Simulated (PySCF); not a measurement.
Timings for C5H4N: LDA, HSE06 and more

C5H4N (SMILES [c]1cccnc1) has 10 atoms, and is taken here as neutral and with spin multiplicity 2. A run at the HSE06/def2-TZVP level (210 basis functions) needed 35 s in PySCF, on 1 thread of an Arm Neoverse V2. Every run below took under a minute.

Neighbour distances: C–N 1.33 to 1.34 Å, C–C 1.38 to 1.40 Å, C–H 1.09 to 1.10 Å. Single points, run with PySCF 2.14.0 (with in-house routines). Settings: def2-TZVP (210 functions); unrestricted; density fitting. Each run used 1 thread of an Arm Neoverse V2.

Method       Energy (hartree)  Dipole (D)  Wall time
LDA          −245.47722        1.86        18 s
OPBE         −247.57769        1.75        26 s
HSE06        −247.41173        1.90        35 s
PBE0-D3(BJ)  −247.39730        1.90        24 s

With matching settings and hardware, PBE0-D3(BJ) took about 1.3 times as long as LDA.

Times are wall-clock times, each measured once on a shared host, where other jobs can slow it. Results belong to these settings; their convergence is not shown here.
